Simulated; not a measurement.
The cost of calculations on CH7BS

CH7BS has 10 atoms, and is taken here as neutral and with spin multiplicity 1. A run at the CCSD(T)/def2-TZVPP level (202 basis functions) finished in 38 s, on 2 threads of an Intel Xeon Platinum 8259CL (Cascade Lake).

Neighbour distances include: B–S 2.04 Å, B–C 1.73 Å, S–H 1.34 to 1.62 Å, C–H 1.09 Å. The geometry comes from a search for a transition state. Single points, run with an electronic-structure code. Each run used 2 threads of an Intel Xeon Platinum 8259CL (Cascade Lake).

Method     Basis                       Energy (hartree)  Correlation energy (hartree)  HOMO–LUMO gap (eV)  Wall time  Notes
LDA        def2-TZVPP (202 functions)  −463.26795        –                             –                   1.4 s
PBE-D4     def2-TZVPP (202 functions)  −465.07189        –                             –                   2.3 s
B97M-V     def2-TZVPP (202 functions)  −465.25258        –                             –                   8.0 s
r²SCAN-D4  def2-TZVPP (202 functions)  −465.27365        –                             –                   3.8 s
HF         STO-3G (26 functions)       −458.90602        –                             –                   0.15 s
B3LYP-D4   def2-TZVPP (202 functions)  −465.38230        –                             –                   3.1 s
PBE0-D4    def2-TZVPP (202 functions)  −465.11955        –                             7.85                3.0 s
ωB97M-V    def2-TZVPP (202 functions)  −465.25953        –                             –                   8.0 s
B2PLYP     def2-TZVPP (202 functions)  −465.13788        –                             –                   5.5 s      7 frozen orbitals
MP2        def2-QZVPP (394 functions)  −464.68453        −0.55816                      –                   21 s       7 frozen orbitals
RPA@PBE    def2-TZVPP (202 functions)  −464.99404        −0.91610                      –                   5.0 s      7 frozen orbitals
CCSD(T)    def2-TZVPP (202 functions)  −464.70281        −0.59137                      –                   38 s       7 frozen orbitals

At the same numerical settings on the same kind of machine, B2PLYP/def2-TZVPP took about 2.4 times as long as PBE-D4/def2-TZVPP, RPA@PBE/def2-TZVPP about 2.2 times and CCSD(T)/def2-TZVPP about 17 times. No ratio to PBE-D4/def2-TZVPP is drawn for MP2/def2-QZVPP, since the runs differ in settings.

The CCSD(T)/def2-TZVPP run was launched with:
    dft run in.yaml --threads 2 --pin off --events-out ev --progress --plain --max-ram 4352MiB

Each time is the wall time of a single run on a host shared with other jobs, which makes it rough. The times of the program are those of a development build of December 2026. Unless noted, its times include a search for a lower state from other starts. The results hold for the settings shown, and need not be converged.
